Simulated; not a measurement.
# B4H10O11: results and run times by method

B4H10O11 has 25 atoms, and is taken here as neutral and with spin multiplicity 3, which need not be its ground state. A run at the PBE0-D4/def2-SVP level (260 basis functions) took 61 s, on 4 threads of an Arm Neoverse V2. Every run below took under five minutes.

Neighbour distances: B–O 1.35 to 1.39 Å, O–H 0.97 to 1.00 Å. No bond of normal length joins B2H4O5, BH3O3 and BH3O3, which come within 1.76 Å. Single points, computed with an electronic-structure code. Settings: def2-SVP (260 functions); unrestricted; no search from other starts. Each one ran with 4 threads of an Arm Neoverse V2.

| Method | Energy (hartree) | Wall time | Notes |
| --- | --- | --- | --- |
| PBE-D4 | −931.62001 | 21 s | started from an earlier run |
| PBE0-D4 | −931.58366 | 61 s |  |

No cost ratio is given, since the runs differ in settings.

The PBE0-D4 run was launched with `dft run in.yaml --threads 4 --pin off --events-out ev --progress --plain --max-ram 6963MiB`.

Times are wall-clock times, each measured once on a shared host, where other jobs can slow it. The program was a development build of December 2026, and later builds may differ in speed. Results belong to these settings; their convergence is not shown here.
